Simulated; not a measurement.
# The cost of calculations on HIF

HIF (SMILES F.[I]) has 3 atoms, and is taken here as neutral and with spin multiplicity 2. A geometry optimisation at the CCSD(T)/def2-TZVPP level (95 basis functions) needed 7.8 min, on 8 threads of an Intel Xeon Platinum 8488C (Sapphire Rapids). Every run below took under ten minutes.

Neighbour distances at the start: F–H 0.92 Å. No bond of normal length joins HF and I, which come within 3.13 Å. Geometry optimisations, run with an electronic-structure code. Settings: def2-TZVPP (95 functions); unrestricted; core potential.
- PBE-D4: 36 s on 2 threads of an Intel Xeon Platinum 8259CL (Cascade Lake); energy −398.06378 hartree, dipole 1.73 D
- r²SCAN-D4: 70 s on 2 threads of an Intel Xeon Platinum 8259CL (Cascade Lake); energy −398.24577 hartree, dipole 1.85 D
- B3LYP-D4: 27 s on 2 threads of an Intel Xeon Platinum 8259CL (Cascade Lake); energy −398.27463 hartree, dipole 1.90 D
- B2PLYP (5 frozen orbitals): 1.8 min on 2 threads of an Intel Xeon Platinum 8259CL (Cascade Lake); energy −397.95466 hartree
- MP2 (5 frozen orbitals): 94 s on 1 thread of an Intel Xeon 6975P-C (Granite Rapids); energy −397.46385 hartree, correlation energy −0.73908 hartree
- CCSD(T) (5 frozen orbitals): 7.8 min on 8 threads of an Intel Xeon Platinum 8488C (Sapphire Rapids); energy −397.45845 hartree, correlation energy −0.73359 hartree

No ratio to PBE-D4 is drawn for the higher levels, because of different hardware or settings or possibly different numbers of steps.

The CCSD(T) run was launched with `dft run input.yaml --threads 8 --pin off --max-ram 22528MiB --backend cpu --events-out ev --progress --plain --runs-dir out`.

Times are wall-clock times, each measured once on a host shared with other jobs, which makes it rough. The program was a development build of December 2026, and later builds may differ in speed. Unless noted, its times include a search for a lower state from other starts. Results belong to these settings; their convergence is not shown here.
